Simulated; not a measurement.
# How long does CCSD(T) take for C6H6BF?

C6H6BF (SMILES C=CC1=CC=CB1F) has 14 atoms, and is taken here as neutral and with spin multiplicity 1. A run at the CCSD(T)/def2-SVP level (142 basis functions) took 2.0 min, on 2 threads of an AMD EPYC (Zen 3).

Neighbour distances: B–F 1.32 Å, C–C 1.35 to 1.50 Å, B–C 1.57 to 1.60 Å, C–H 1.09 to 1.10 Å. Single points, computed with an electronic-structure code. Each run used 2 threads of an AMD EPYC (Zen 3).

| Method | Basis | Energy (hartree) | Correlation energy (hartree) | Wall time | Notes |
| --- | --- | --- | --- | --- | --- |
| MP2 | def2-TZVPP (332 functions) | −356.24155 | −1.27554 | 43 s | 8 frozen orbitals |
| CCSD(T) | def2-SVP (142 functions) | −355.69525 | −1.13250 | 2.0 min | 8 frozen orbitals |

No ratio is drawn from the two times, since the runs differ in settings.

Another geometry was used too. Neighbour distances: B–F 1.31 Å, C–C 1.33 to 1.47 Å, B–C 1.57 to 1.60 Å, C–H 1.08 Å. Single point, run with an electronic-structure code. Settings: def2-SVP (142 functions); no search from other starts. r²SCAN-D4 took 6.6 s on 2 threads of an AMD EPYC (Zen 3). Result: energy −356.47311 hartree, HOMO–LUMO gap 1.89 eV.

The CCSD(T)/def2-SVP run was launched with `dft run input.yaml --threads 2 --pin off --max-ram 5220MiB --events-out events.jsonl --progress --plain --runs-dir runs`.

Times are wall-clock times, each measured once on a shared host, where other jobs can slow it. The program was a development build of December 2026, and later builds may differ in speed. Unless noted, its times include a search for a lower state from other starts. The results hold for the settings shown, and need not be converged.
